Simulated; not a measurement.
# C3H7GaSi at 2 levels of theory: results, times and hardware

C3H7GaSi has 12 atoms, and is taken here with a charge of +1 and with spin multiplicity 2. A run at the r²SCAN50/pcseg-2 level (265 basis functions) needed 99 s, on 4 threads of an Arm Neoverse V1. Every run below took under five minutes.

Neighbour distances include: Ga–Si 2.43 Å, Si–C 1.89 Å, C–C 1.30 to 1.32 Å, Ga–H 1.57 Å. Single point with forces, run with an electronic-structure code. Settings: pcseg-2 (265 functions); unrestricted. r²SCAN50 took 99 s on 4 threads of an Arm Neoverse V1. Result: energy −2332.34562 hartree.

Another geometry was used too. Neighbour distances include: Ga–Si 2.40 Å, Ga–C 2.35 to 2.37 Å, Si–C 2.12 Å, C–C 1.27 to 1.59 Å. No bond of normal length joins C3H6GaSi and H, which come within 1.95 Å. The geometry need not be a minimum. Single point, computed with an electronic-structure code. Settings: def2-SVPD (178 functions); unrestricted. B3LYP5 took 15 s on 4 threads of an Arm Neoverse V1. Result: energy −2331.64199 hartree.

The r²SCAN50/pcseg-2 run was launched with `dft run in.yaml --threads 4 --pin off --events-out ev --progress --plain --max-ram 10444MiB`.

Times are wall-clock times, each measured once on a host shared with other jobs, which makes it rough. The times of the program are those of a development build of December 2026. Unless noted, its times include a search for a lower state from other starts. Results belong to these settings; their convergence is not shown here.
